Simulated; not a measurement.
# C2H2FGaMg: results and run times by method

C2H2FGaMg has 7 atoms, and is taken here as neutral and with spin multiplicity 1. A run at the r²SCAN-D4/def2-SVP level (102 basis functions) took 1.8 s, on 2 threads of an Arm Neoverse V2.

Neighbour distances include: Mg–Ga 2.80 Å, Ga–F 1.83 Å, Mg–C 2.05 Å, C–C 1.21 Å. Single points, computed with an electronic-structure code. Hardware for each run: 2 threads of an Arm Neoverse V2.

| Method | Basis | Energy (hartree) | Wall time | Notes |
| --- | --- | --- | --- | --- |
| r²SCAN-D4 | def2-SVP (102 functions) | −2301.56847 | 1.8 s | no search from other starts |
| HF | STO-3G (44 functions) | −2271.86254 | 0.58 s |  |

No ratio is drawn from the two times, since the runs differ in settings.

The r²SCAN-D4/def2-SVP run was launched with `dft run input.yaml --threads 2 --pin off --max-ram 4350MiB --events-out events.jsonl --progress --plain --runs-dir runs`.

Each time is the wall time of a single run on a shared host, where other jobs can slow it. The times of the program are those of a development build of December 2026. Unless noted, its times include a search for a lower state from other starts. Results belong to these settings; their convergence is not shown here.
